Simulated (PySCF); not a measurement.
# What PBE and MP2 cost for CH3F3O3Sn

CH3F3O3Sn has 11 atoms, and is taken here with a charge of +1 and with spin multiplicity 2. A run at the MP2/def2-TZVPP level (309 basis functions) needed 3.1 min in PySCF, on 4 threads of an AMD EPYC 7R43 (Zen 3). Every run below took under ten minutes.

Neighbour distances: Sn–O 1.90 Å, Sn–C 2.64 Å, C–F 1.29 Å, O–H 0.97 Å. Single points, computed with PySCF 2.14.0. Settings: def2-TZVPP (309 functions); unrestricted; density fitting; core potential. Hardware for each run: 4 threads of an AMD EPYC 7R43 (Zen 3).

| Method | Energy (hartree) | Correlation energy (hartree) | Wall time | Notes |
| --- | --- | --- | --- | --- |
| PBE-D4 | −778.82507 | – | 44 s |  |
| SVWN5 | −775.21864 | – | 32 s |  |
| r²SCAN-D4 | −779.20723 | – | 86 s |  |
| B3LYP-D4 | −779.44276 | – | 43 s |  |
| M06-2X | −779.09532 | – | 78 s |  |
| ωB97M-V | −779.16908 | – | 2.6 min |  |
| B2PLYP | −778.82309 | – | 5.8 min | 11 frozen orbitals |
| MP2 | −777.74718 | −1.91481 | 3.1 min | 11 frozen orbitals |

On like hardware and at like settings, ωB97M-V took about 3.6 times as long as PBE-D4, B2PLYP about 8.0 times and MP2 about 4.2 times.

The MP2 run was launched with `python input.py`.

Times are wall-clock times, each measured once on a shared host, where other jobs can slow it. The results hold for the settings shown, and need not be converged.
